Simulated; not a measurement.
# How long does PBE0 take for Hf3H10O11?

Hf3H10O11 has 24 atoms, and is taken here as neutral and with spin multiplicity 3, which need not be its ground state. A run at the PBE0-D4/def2-TZVP level (521 basis functions) took 14 s, on one NVIDIA H100 GPU and 2 threads of an AMD EPYC 7R13 (Zen 3). Every run below took under a minute.

Neighbour distances: Hf–Hf 3.22 Å, Hf–O 1.94 to 2.35 Å, O–H 0.96 to 0.97 Å. Single points, computed with an electronic-structure code. Settings: def2-TZVP (521 functions); unrestricted; no search from other starts; density fitting; core potential. Each run used one NVIDIA H100 GPU and 2 threads of an AMD EPYC 7R13 (Zen 3).

| Method | Energy (hartree) | Wall time | Notes |
| --- | --- | --- | --- |
| PBE-D4 | −977.83935 | 14 s | started from an earlier run |
| PBE0-D4 | −977.67721 | 14 s |  |

No ratio is drawn from the two times, since the runs differ in settings.

The PBE0-D4 run was launched with `dft run in.yaml --threads 2 --pin off --events-out ev --progress --plain --max-ram 22528MiB --backend cuda --devices 0, --max-vram 18GiB`.

Each time is the wall time of a single run on a host shared with other jobs, which makes it rough. Other jobs may have used the GPU too. The program was a development build of December 2026, and later builds may differ in speed. The results hold for the settings shown, and need not be converged.
